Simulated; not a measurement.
What HF and r²SCAN cost for CH5F2GeO

CH5F2GeO (SMILES [OH2+][CH2][GeH]([F])[F]) has 10 atoms, and is taken here with a charge of +1 and with spin multiplicity 1. A run at the r²SCAN-D4/def2-SVP level (113 basis functions) finished in 1.1 s, on 2 threads of an Intel Xeon 6975P-C (Granite Rapids).

Neighbour distances include: Ge–F 1.75 Å, Ge–C 2.06 Å, C–O 1.46 Å, Ge–H 1.49 Å. Single points, computed with an electronic-structure code. Each one ran with 2 threads of an Intel Xeon 6975P-C (Granite Rapids).

Method     Basis                     Energy (hartree)  HOMO–LUMO gap (eV)  Wall time  Notes
r²SCAN-D4  def2-SVP (113 functions)  −2392.11978       6.99                1.1 s      no search from other starts
HF         STO-3G (43 functions)     −2361.78684       –                   0.16 s

No cost ratio is given, since the runs differ in settings.

The r²SCAN-D4/def2-SVP run was launched with:
    dft run input.yaml --threads 2 --pin off --max-ram 4350MiB --events-out events.jsonl --progress --plain --runs-dir runs

Each time is the wall time of a single run on a shared host, where other jobs can slow it. The times of the program are those of a development build of December 2026. Unless noted, its times include a search for a lower state from other starts. The results hold for the settings shown, and need not be converged.
